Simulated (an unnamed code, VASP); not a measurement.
# Cu6Br4Cl2 at 2 levels of theory: results, times and hardware

The system is an interface cell of composition Cu6Br4Cl2. A run at the HSE06 level (12 atoms, 4×4×1 k mesh) took 45 s in the unnamed code, on 7 threads of an Arm Neoverse V2.

Cell: 12 atoms, edges of 3.740, 3.740 and 17.377 Å, angles of 90°. Single point with forces, populations and analysis of states, computed with the unnamed code. Settings: plane waves to 420 eV with PAW; a 4×4×1 k mesh; no spin polarisation. HSE06 took 45 s on 7 threads of an Arm Neoverse V2. Result: gap 2.25 eV, largest force 0.073 eV/Å.

The cell is the same as above. Single point with forces, stress and fields on a grid, run with VASP 6.6.1. Settings: plane waves to 520 eV with PAW (Br, Cl, Cu); a 6×6×1 k mesh; no spin polarisation. PBEsol result: gap 0.46 eV, largest force 0.014 eV/Å.

The HSE06 run was launched with `dft run in.yaml --threads 7 --pin off --max-ram 13300MiB --runs-dir r --events-out ev --progress --plain`.

Times are wall-clock times, each measured once on a shared host, where other jobs can slow it. The unnamed code was a development build of December 2026, and later builds may differ in speed. Gaps lie between the cell's highest filled and lowest empty level on the k mesh. The results hold for the settings shown, and need not be converged.
